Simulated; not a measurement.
# Timings for MgTiMn3O8: PBE and r²SCAN

The system is a crystal of composition MgTiMn3O8. A run at the r²SCAN level (13 atoms, 4×4×4 k mesh) took 11 min, on 1 thread of an Arm Neoverse V1.

Cell: 13 atoms, space group C2/m, edges of 5.934, 5.934 and 6.284 Å, angles of 118.7°, 118.7° and 59.9°, 12.26 Å³ per atom. Single points with forces, stress, populations and field gradients, run with an electronic-structure code. Settings: a 4×4×4 k mesh; spin-polarised. Each one ran with 1 thread of an Arm Neoverse V1.

| Method | Basis | Gap (eV) | Pressure (GPa) | Largest force (eV/Å) | Net moment (μB) | Wall time | Notes |
| --- | --- | --- | --- | --- | --- | --- | --- |
| PBE+U | PAW, 420 eV | 0.91 | −1.3 | 0.244 | 1.00 | 6.5 min | U = 3.9 eV on Mn |
| r²SCAN | PAW, 500 eV | 0.70 | −8.8 | 0.701 | 1.00 | 11 min |  |

No ratio is drawn from the two times, since the runs differ in settings.

The r²SCAN run was launched with `dft run input.yaml --threads 1 --pin off --max-ram 3072MiB --backend cpu --events-out ev --progress --plain --runs-dir out`.

Each time is the wall time of a single run on a shared host, where other jobs can slow it. The times of the program are those of a development build of December 2026. With spin, its times can include a search for a lower state. Gaps are read on the k mesh, which can miss the band edges. Some runs may not have reached the lowest state. The results hold for the settings shown, and need not be converged.
